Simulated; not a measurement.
# Timings for SiH4O3: PBE, CCSD(T) and more

SiH4O3 has 8 atoms, and is taken here with a charge of +1 and with spin multiplicity 2. A run at the CCSD(T)/def2-TZVPP level (191 basis functions) needed 61 s, on one NVIDIA H100 GPU and 1 thread of an AMD EPYC 7R13 (Zen 3). Every run below took under five minutes.

Neighbour distances: Si–O 1.60 Å, Si–H 1.76 Å, O–H 0.97 Å. Single points, run with an electronic-structure code. Settings: def2-SVP (80 functions); unrestricted. Each one ran with 1 thread of an Arm Neoverse V1.

| Method | Energy (hartree) | Correlation energy (hartree) | Wall time | Notes |
| --- | --- | --- | --- | --- |
| PBE | −516.66875 | – | 3.0 s |  |
| SVWN5 | −514.28460 | – | 1.4 s |  |
| r²SCAN | −516.92236 | – | 7.2 s |  |
| HF | −515.35522 | – | 1.0 s |  |
| B3LYP | −517.06866 | – | 3.9 s |  |
| PBE0-D4 | −516.69283 | – | 3.9 s |  |
| ωB97M-V | −516.95641 | – | 17 s |  |
| B2PLYP | −516.73080 | – | 5.4 s | 8 frozen orbitals |
| MP2 | −515.99633 | −0.64111 | 1.1 s | 8 frozen orbitals |
| RPA@PBE | −516.29113 | −0.99470 | 6.3 s | 8 frozen orbitals |
| CCSD(T) | −516.02907 | −0.67385 | 19 s | 8 frozen orbitals |

No ratio to PBE is drawn for the higher levels, because of different settings or searches for a lower state. MP2 gives 95 % of the correlation energy of CCSD(T).

Another geometry was used too. Neighbour distances: Si–O 1.65 to 1.66 Å, Si–H 1.48 Å, O–H 0.96 Å. The geometry need not be a minimum. Single points, run with an electronic-structure code. Settings: unrestricted.

| Method | Basis | Energy (hartree) | Correlation energy (hartree) | Wall time | Hardware | Notes |
| --- | --- | --- | --- | --- | --- | --- |
| PBE | def2-TZVP (154 functions) | −517.05212 | – | 15 s | 1 thread, AMD EPYC 7R13 (Zen 3) |  |
| MP2 | def2-QZVPP (361 functions) | −516.60444 | −0.84716 | 37 s | 1 × NVIDIA H100 + 1 thread, AMD EPYC 7R13 (Zen 3) | 8 frozen orbitals |
| CCSD(T) | def2-TZVPP (191 functions) | −516.58183 | −0.84494 | 61 s | 1 × NVIDIA H100 + 1 thread, AMD EPYC 7R13 (Zen 3) | 8 frozen orbitals |

No ratio to PBE/def2-TZVP is drawn for MP2/def2-QZVPP or CCSD(T)/def2-TZVPP, since the runs differ in hardware and settings. The T1 diagnostic reaches 0.065, so coupled cluster is less dependable here than usual.

The CCSD(T)/def2-TZVPP run was launched with `dft run in.yaml --threads 1 --pin off --events-out ev --progress --plain --max-ram 24576MiB --backend cuda --devices 0, --max-vram 18GiB`.

Times are wall-clock times, each measured once on a shared host, where other jobs can slow it. Other jobs may have used the GPU too. The program was a development build of December 2026, and later builds may differ in speed. Unless noted, its times include a search for a lower state from other starts. Results belong to these settings; their convergence is not shown here.
